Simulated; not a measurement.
# The cost of calculations on CuIn32P32

The system is a supercell of composition CuIn32P32 with a charge of +1 per cell. A run at the HSE06 level (65 atoms, 1×1×1 shifted k mesh) took 29 s, on one NVIDIA GB200 GPU and 8 threads of an Arm Neoverse V2. Every run below took under a minute.

Cell: 65 atoms, edges of 11.756 Å, angles of 90°, 25.00 Å³ per atom. Single point with forces, populations and analysis of states, run with an electronic-structure code. Settings: plane waves to 420 eV with PAW; a 1×1×1 shifted k mesh; no spin polarisation; symmetry off. HSE06 took 29 s on one NVIDIA GB200 GPU and 8 threads of an Arm Neoverse V2. Result: gap 2.40 eV, largest force 0.206 eV/Å.

Starting cell: 65 atoms, edges of 11.756 Å, angles of 90°, 25.00 Å³ per atom. Its atoms' positions may differ from those above. Relaxation of the atoms, run with an electronic-structure code. Further output: populations. Settings: plane waves to 420 eV with PAW; a 1×1×1 shifted k mesh; no spin polarisation; symmetry off. PBEsol took 14 s on one NVIDIA GB200 GPU and 8 threads of an Arm Neoverse V2. Result: gap 1.49 eV.

The HSE06 run was launched with `dft run in.yaml --threads 8 --pin off --max-ram 118750MiB --runs-dir r --events-out ev --progress --plain --backend cuda --devices 0, --max-vram 170GiB`.

Times are wall-clock times, each measured once on a shared host, where other jobs can slow it. Other jobs may have used the GPU too. The times of the program are those of a development build of December 2026. Gaps lie between the cell's highest filled and lowest empty level on the k mesh. The results hold for the settings shown, and need not be converged.
